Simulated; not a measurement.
# W17GaSe36 at 4 levels of theory: results, times and hardware

The system is a supercell of composition W17GaSe36 with a charge of +1 per cell. A run at the HSE06 level (54 atoms, 1×1×1 shifted k mesh) finished in 41 s, on one NVIDIA H100 GPU and 2 threads of an AMD EPYC 7R13 (Zen 3), building on an earlier run. Every run below took under a minute.

Cell: 54 atoms, edges of 9.750, 9.750 and 12.826 Å, angles of 90°, 90° and 120°, 19.55 Å³ per atom. Single points with forces, computed with an electronic-structure code. Settings: a 1×1×1 shifted k mesh; no spin polarisation. Each run used one NVIDIA H100 GPU and 2 threads of an AMD EPYC 7R13 (Zen 3).

| Method | Basis | Gap (eV) | Largest force (eV/Å) | Wall time | Notes |
| --- | --- | --- | --- | --- | --- |
| LDA | PAW (an earlier set), 420 eV | 0.30 | 0.509 | 9.4 s |  |
| PBE | PAW (an earlier set), 550 eV | 0.34 | 0.034 | 8.2 s |  |
| r²SCAN | PAW (an earlier set), 500 eV | 0.48 | 0.430 | 9.7 s |  |
| HSE06 | PAW (an earlier set), 420 eV | – | 0.611 | 41 s | started from an earlier run; also populations and analysis of states |

No ratio to PBE is drawn for r²SCAN or HSE06, since the runs differ in settings. At one k point in this cell, the results of HSE06 may be off.

Times are wall-clock times, each measured once on a shared host, where other jobs can slow it. Other jobs may have used the GPU too. The program was a development build of December 2026, and later builds may differ in speed. Gaps lie between the cell's highest filled and lowest empty level on the k mesh. The 1×1×1 mesh is coarse, and a denser one would cost more. The results hold for the settings shown, and need not be converged.
